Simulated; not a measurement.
The cost of calculations on Li3BeCPO7

The system is a periodic cell of composition Li3BeCPO7. A run at the r²SCAN level (26 atoms, 5×4×3 k mesh) finished in 3.4 min, on 1 thread of an Arm Neoverse V1.

Cell: 26 atoms, space group P2_1, edges of 4.790, 6.845 and 8.155 Å, angles of 90°, 90.1° and 90°, 10.28 Å³ per atom. Single points with forces, stress, populations and field gradients, run with an electronic-structure code. Settings: a 5×4×3 k mesh; no spin polarisation. Each one ran with 1 thread of an Arm Neoverse V1.

Method  Basis        Gap (eV)  Pressure (GPa)  Largest force (eV/Å)  Wall time  Notes
PBE     PAW, 420 eV  5.39      −0.2            0.375                 1.8 min
r²SCAN  PAW, 500 eV  5.94      −4.6            0.857                 3.4 min    also fields on a grid

No cost ratio is given, since the runs differ in settings.

The r²SCAN run was launched with:
    dft run input.yaml --threads 1 --pin off --max-ram 2560MiB --backend cpu --events-out ev --progress --plain --runs-dir out

Each time is the wall time of a single run on a shared host, where other jobs can slow it. The program was a development build of December 2026, and later builds may differ in speed. Gaps are read on the k mesh, which can miss the band edges. Results belong to these settings; their convergence is not shown here.
